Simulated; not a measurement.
# C6H14F2O4Zr at 3 levels of theory: results, times and hardware

C6H14F2O4Zr has 27 atoms, and is taken here as neutral and with spin multiplicity 3, which need not be its ground state. A run at the PBE0-D4/def2-SVP level (269 basis functions) finished in 43 s, on 4 threads of an Intel Xeon Platinum 8488C (Sapphire Rapids). Every run below took under a minute.

Neighbour distances include: Zr–F 1.93 to 1.97 Å, Zr–O 1.98 to 2.45 Å, Zr–C 3.02 to 3.04 Å, C–O 1.39 to 1.43 Å. Single points, run with an electronic-structure code. Settings: def2-SVP (269 functions); unrestricted; no search from other starts; core potential. Each run used 4 threads of an Intel Xeon Platinum 8488C (Sapphire Rapids).
- PBE-D4 (started from an earlier run): 14 s; energy −783.43950 hartree
- r²SCAN-D4 (started from an earlier run): 49 s; energy −783.87174 hartree
- PBE0-D4: 43 s; energy −783.42350 hartree

No ratio to PBE-D4 is drawn for r²SCAN-D4 or PBE0-D4, because of different settings or a start from an earlier run.

The PBE0-D4 run was launched with `dft run in.yaml --threads 4 --pin off --events-out ev --progress --plain --max-ram 6963MiB`.

Times are wall-clock times, each measured once on a shared host, where other jobs can slow it. The times of the program are those of a development build of December 2026. The results hold for the settings shown, and need not be converged.
